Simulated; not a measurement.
# What PBEsol and HSE06 cost for NaY31O48

The system is a supercell of composition NaY31O48. A run at the HSE06 level (80 atoms, 1×1×1 shifted k mesh) finished in 98 s, on one NVIDIA H100 GPU and 4 threads of an AMD EPYC 7R13 (Zen 3).

Cell: 80 atoms, edges of 10.544 Å, angles of 90°, 14.65 Å³ per atom. Single point with forces, populations, fields on a grid and analysis of states, run with an electronic-structure code. Settings: plane waves to 420 eV with PAW; a 1×1×1 shifted k mesh; spin-polarised; symmetry off. HSE06 took 98 s on one NVIDIA H100 GPU and 4 threads of an AMD EPYC 7R13 (Zen 3). Result: gap 0.75 eV, largest force 1.312 eV/Å, net moment 2.00 μB.

The forces show that the atoms are well away from equilibrium.

Starting cell: 80 atoms, edges of 10.544 Å, angles of 90°, 14.65 Å³ per atom. Its atoms' positions may differ from those above. Relaxation of the atoms, computed with an electronic-structure code. Further output: populations. Settings: plane waves to 420 eV with PAW; a 1×1×1 shifted k mesh; spin-polarised; symmetry off. PBEsol took 14 s on one NVIDIA H100 GPU and 4 threads of an AMD EPYC 7R13 (Zen 3). Result: gap 0.03 eV, net moment 2.00 μB.

The HSE06 run was launched with `dft run in.yaml --threads 4 --pin off --max-ram 42750MiB --runs-dir r --events-out ev --progress --plain --backend cuda --devices 0, --max-vram 37GiB`.

Each time is the wall time of a single run on a host shared with other jobs, which makes it rough. Other jobs may have used the GPU too. The times of the program are those of a development build of December 2026. With spin, its times can include a search for a lower state. Gaps lie between the cell's highest filled and lowest empty level on the k mesh. Results belong to these settings; their convergence is not shown here.
